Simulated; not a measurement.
The cost of calculations on C2H7BO2

C2H7BO2 (SMILES BCOCO) has 12 atoms, and is taken here as neutral and with spin multiplicity 1. A run at the CCSD(T)/def2-TZVPP level (253 basis functions) finished in 2.0 min, on 4 threads of an Arm Neoverse V2. Every run below took under five minutes.

Neighbour distances include: C–O 1.39 to 1.41 Å, B–C 1.54 Å, O–H 0.96 Å, C–H 1.09 to 1.11 Å. Single points, computed with an electronic-structure code. Hardware for each run: 4 threads of an Arm Neoverse V2.

Method     Basis                       Energy (hartree)  Correlation energy (hartree)  HOMO–LUMO gap (eV)  Dipole (D)  Wall time  Notes
PBE-D4     def2-TZVPP (253 functions)  −255.47251        –                             3.99                0.47        1.8 s      also forces
r²SCAN-D4  def2-TZVPP (253 functions)  −255.63970        –                             4.73                0.41        3.3 s      also forces
B3LYP-D4   def2-TZVPP (253 functions)  −255.80602        –                             6.13                0.35        3.0 s      also forces
PBE0-D4    def2-TZVPP (253 functions)  −255.49157        –                             6.63                –           1.9 s
ωB97X-V    def2-TZVPP (253 functions)  −255.70486        –                             11.31               –           5.5 s
B2PLYP     def2-TZVPP (253 functions)  −255.58194        –                             –                   –           3.6 s      5 frozen orbitals
MP2        def2-QZVPP (495 functions)  −255.28633        −0.98721                      –                   –           16 s       5 frozen orbitals
CCSD(T)    def2-TZVPP (253 functions)  −255.28156        −0.99450                      –                   –           2.0 min    5 frozen orbitals

With matching settings and hardware, r²SCAN-D4/def2-TZVPP took about 1.8 times as long as PBE-D4/def2-TZVPP, and B3LYP-D4/def2-TZVPP about 1.6 times. No ratio to PBE-D4/def2-TZVPP is drawn for the other higher levels, since the runs differ in settings.

The CCSD(T)/def2-TZVPP run was launched with:
    dft run in.yaml --threads 4 --pin off --events-out ev --progress --plain --max-ram 10444MiB

Each time is the wall time of a single run on a host shared with other jobs, which makes it rough. The program was a development build of December 2026, and later builds may differ in speed. Unless noted, its times include a search for a lower state from other starts. Results belong to these settings; their convergence is not shown here.
